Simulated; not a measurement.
# How long does r²SCAN take for Co2O3?

The system is a crystal of composition Co2O3. A run at the r²SCAN level (10 atoms, 8×8×8 k mesh) needed 13 s, on 1 thread of an Intel Xeon 6975P-C (Granite Rapids). Every run below took under five minutes.

Cell: 10 atoms, space group Pn-3m, edges of 4.491 Å, angles of 90°, 9.06 Å³ per atom. Single points with forces and stress, computed with an electronic-structure code. Settings: an 8×8×8 k mesh; no spin polarisation. Each one ran with 1 thread of an Intel Xeon 6975P-C (Granite Rapids).

| Method | Basis | Gap (eV) | Pressure (GPa) | Wall time | Notes |
| --- | --- | --- | --- | --- | --- |
| PBE | PAW, 420 eV | none | 0.0 | 73 s | also bands on a path, DOS, Bader charges and populations |
| r²SCAN | PAW, 500 eV | 0.70 | −6.7 | 13 s |  |

No ratio is drawn from the two times, since the runs differ in settings.

The r²SCAN run was launched with `dft run input.yaml --threads 1 --pin off --max-ram 2560MiB --backend cpu --events-out ev --progress --plain --runs-dir out`.

Each time is the wall time of a single run on a shared host, where other jobs can slow it. The program was a development build of December 2026, and later builds may differ in speed. Gaps are read on the k mesh, which can miss the band edges. Results belong to these settings; their convergence is not shown here.
